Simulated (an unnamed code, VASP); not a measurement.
# MoTl2O4: PBEsol and r²SCAN

The system is a crystal of composition MoTl2O4. A relaxation of cell and atoms at the r²SCAN+rVV10 level (7 atoms, 8×8×8 k mesh) finished in 50 s in the unnamed code, on 4 threads of an Arm Neoverse V1.

Starting cell: 7 atoms, space group I4/mmm, edges of 7.615 Å, angles of 149.5°, 149.5° and 43.6°, 16.18 Å³ per atom. Relaxation of cell and atoms, run with the unnamed code. Settings: plane waves to 500 eV with PAW; an 8×8×8 k mesh; no spin polarisation. r²SCAN+rVV10 took 50 s on 4 threads of an Arm Neoverse V1. Result: relaxed volume 16.17 Å³/atom, no gap.

Another cell: 7 atoms, space group I4/mmm, edges of 7.872 Å, angles of 151.6°, 151.6° and 40.6°, 15.76 Å³ per atom. Single point with forces and stress, run with VASP 6.6.1. Settings: plane waves to 600 eV with PAW (Mo_sv, O, Tl_d); an 8×8×8 k mesh; no spin polarisation; PBEsol. Result: no gap, pressure 0.1 GPa, largest force 0.075 eV/Å.

The r²SCAN+rVV10 run was launched with `dft run input.yaml --threads 4 --pin off --max-ram 4608MiB --backend cpu --events-out ev --progress --plain --runs-dir out`.

Times are wall-clock times, each measured once on a shared host, where other jobs can slow it. The times of the unnamed code are those of a development build of December 2026. Results belong to these settings; their convergence is not shown here.
